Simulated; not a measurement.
# HfSiSe: results and run times by method

The system is a crystal of composition HfSiSe. A relaxation at fixed volume at the r²SCAN level (6 atoms, 8×8×4 k mesh) took 64 s, on 8 threads of an Arm Neoverse V1.

Starting cell: 6 atoms, space group P4/nmm, edges of 3.962, 3.962 and 6.985 Å, angles of 90°, 18.27 Å³ per atom. Relaxations at fixed volume, run with an electronic-structure code. Settings: an 8×8×4 k mesh; no spin polarisation.
- PBE (plane waves to 420 eV with PAW): 30 s on 8 threads of an Intel Xeon Platinum 8488C (Sapphire Rapids); no gap
- r²SCAN (plane waves to 500 eV with PAW): 64 s on 8 threads of an Arm Neoverse V1; gap 0.05 eV

No cost ratio is given, since the runs differ in hardware and settings.

The r²SCAN run was launched with `dft run input.yaml --threads 8 --pin off --max-ram 15360MiB --backend cpu --events-out ev --progress --plain --runs-dir out`.

Each time is the wall time of a single run on a host shared with other jobs, which makes it rough. The times of the program are those of a development build of December 2026. Gaps are read on the k mesh, which can miss the band edges. Results belong to these settings; their convergence is not shown here.
